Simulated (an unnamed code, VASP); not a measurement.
# La3Bi: results and run times by method

The system is a crystal of composition La3Bi. A run at the HSE06 level (4 atoms, 4×4×4 k mesh) needed 1.9 h in VASP, with 1 MPI rank on an AMD EPYC (Zen 5).

Cell: 4 atoms, space group Pm-3m, edges of 4.620 Å, angles of 90°, 24.65 Å³ per atom. Single points, computed with VASP 6.6.1. Settings: a 7×7×7 k mesh; no spin polarisation.
- PBEsol (plane waves to 520 eV with PAW (Bi_d, La); also fields on a grid): 82 s with 1 MPI rank on an Intel Xeon; no gap, pressure 17.4 GPa
- r²SCAN (plane waves to 550 eV with PAW (Bi_d, La)): 8.9 min with 1 MPI rank on an AMD EPYC (Zen 3); no gap, pressure 22.3 GPa

No ratio is drawn from the two times, since the runs differ in hardware and settings. The time of r²SCAN includes a first step with PBE, which took 1.9 min.

Starting cell: 4 atoms, space group Pm-3m, edges of 5.078 Å, angles of 90°, 32.73 Å³ per atom. Relaxation of cell and atoms, run with the unnamed code. Further output: DOS, Bader charges, populations and fields on a grid. Settings: plane waves to 500 eV with PAW; a 7×7×7 k mesh; no spin polarisation; started from an earlier run; r²SCAN. Result: relaxed volume 32.60 Å³/atom, no gap.

Another cell: 4 atoms, space group Pm-3m, edges of 5.061 Å, angles of 90°, 32.41 Å³ per atom. Single point, run with VASP 6.6.1. Settings: plane waves to 400 eV with PAW (Bi_d, La); a 4×4×4 k mesh; no spin polarisation. HSE06 took 1.9 h with 1 MPI rank on an AMD EPYC (Zen 5). Result: no gap, pressure 0.0 GPa.

The time of HSE06 includes a first step with PBE, which took 27 s.

Each step of the HSE06 run was launched with `mpirun -np 1 vasp_std > vasp.out`.

Each time is the wall time of a single run on a host shared with other jobs, which makes it rough. The results hold for the settings shown, and need not be converged.
